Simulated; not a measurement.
# Timings for C6H5ClOS: HF and r²SCAN

C6H5ClOS (SMILES Cc1scc(C=O)c1Cl) has 14 atoms, and is taken here as neutral and with spin multiplicity 1. A run at the r²SCAN-D4/def2-SVP level (159 basis functions) finished in 3.3 s, on 4 threads of an Arm Neoverse V1.

Neighbour distances include: C–Cl 1.72 Å, C–S 1.70 to 1.74 Å, C–O 1.20 Å, C–C 1.36 to 1.49 Å. Single points, computed with an electronic-structure code. Each run used 4 threads of an Arm Neoverse V1.

| Method | Basis | Energy (hartree) | Wall time | Notes |
| --- | --- | --- | --- | --- |
| r²SCAN-D4 | def2-SVP (159 functions) | −1164.53223 | 3.3 s | no search from other starts |
| HF | STO-3G (58 functions) | −1148.90307 | 0.36 s |  |

No ratio is drawn from the two times, since the runs differ in settings.

The r²SCAN-D4/def2-SVP run was launched with `dft run input.yaml --threads 4 --pin off --max-ram 7830MiB --events-out events.jsonl --progress --plain --runs-dir runs`.

Each time is the wall time of a single run on a host shared with other jobs, which makes it rough. The program was a development build of December 2026, and later builds may differ in speed. Unless noted, its times include a search for a lower state from other starts. Results belong to these settings; their convergence is not shown here.
